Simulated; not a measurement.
# Ga16BAs15 at 4 levels of theory: results, times and hardware

The system is a supercell of composition Ga16BAs15 with a charge of −1 per cell. A run at the HSE06 level (32 atoms, 1×1×1 shifted k mesh) finished in 86 s, on one NVIDIA H100 GPU and 2 threads of an AMD EPYC 7R13 (Zen 3), building on an earlier run.

Cell: 32 atoms, edges of 9.812 Å, angles of 109.5°, 22.72 Å³ per atom. Single points with forces, run with an electronic-structure code. Settings: a 1×1×1 shifted k mesh; spin-polarised; total moment held. Each one ran with one NVIDIA H100 GPU and 2 threads of an AMD EPYC 7R13 (Zen 3).

| Method | Basis | Gap (eV) | Largest force (eV/Å) | Net moment (μB) | Wall time | Notes |
| --- | --- | --- | --- | --- | --- | --- |
| LDA | PAW (an earlier set), 420 eV | 0.13 | 0.072 | 1.00 | 9.4 s |  |
| PBE | PAW (an earlier set), 420 eV | 0.17 | 0.005 | 1.00 | 22 s | started from an earlier run |
| r²SCAN | PAW (an earlier set), 500 eV | 0.30 | 0.219 | 1.00 | 14 s |  |
| HSE06 | PAW (an earlier set), 420 eV | – | 0.278 | – | 86 s | started from an earlier run; also populations, field gradients and analysis of states |

No ratio to PBE is drawn for r²SCAN or HSE06, since the runs differ in settings. At one k point in this cell, the results of HSE06 may be off. A busy host probably lengthened the run of r²SCAN.

Each time is the wall time of a single run on a shared host, where other jobs can slow it. Other jobs may have used the GPU too. The program was a development build of December 2026, and later builds may differ in speed. With spin, its times can include a search for a lower state. Gaps lie between the cell's highest filled and lowest empty level on the k mesh. The 1×1×1 mesh is coarse, and a denser one would cost more. Results belong to these settings; their convergence is not shown here.
